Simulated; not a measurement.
# What r²SCAN and CCSD(T) cost for C4H5N3O

C4H5N3O (SMILES Nc1cnn(C=O)c1) has 13 atoms, and is taken here as neutral and with spin multiplicity 1. A run at the CCSD(T)/def2-SVP level (137 basis functions) took 77 s, on 2 threads of an Arm Neoverse V1.

Neighbour distances include: C–O 1.20 Å, N–N 1.35 Å, C–N 1.32 to 1.40 Å, C–C 1.38 to 1.44 Å. Single points, run with an electronic-structure code. Each run used 2 threads of an Arm Neoverse V1.

| Method | Basis | Energy (hartree) | Correlation energy (hartree) | Wall time | Notes |
| --- | --- | --- | --- | --- | --- |
| MP2 | def2-TZVPP (318 functions) | −394.17689 | −1.46599 | 19 s | 8 frozen orbitals |
| CCSD(T) | def2-SVP (137 functions) | −393.53122 | −1.27118 | 77 s | 8 frozen orbitals |

No ratio is drawn from the two times, since the runs differ in settings.

Another geometry was used too. Neighbour distances include: C–O 1.20 Å, N–N 1.34 Å, C–N 1.30 to 1.38 Å, C–C 1.37 to 1.43 Å. Single point, computed with an electronic-structure code. Settings: def2-SVP (137 functions); no search from other starts. r²SCAN-D4 took 4.2 s on 2 threads of an Arm Neoverse V1. Result: energy −394.38759 hartree, HOMO–LUMO gap 3.46 eV.

The CCSD(T)/def2-SVP run was launched with `dft run input.yaml --threads 2 --pin off --max-ram 5220MiB --events-out events.jsonl --progress --plain --runs-dir runs`.

Each time is the wall time of a single run on a host shared with other jobs, which makes it rough. The program was a development build of December 2026, and later builds may differ in speed. Unless noted, its times include a search for a lower state from other starts. The results hold for the settings shown, and need not be converged.
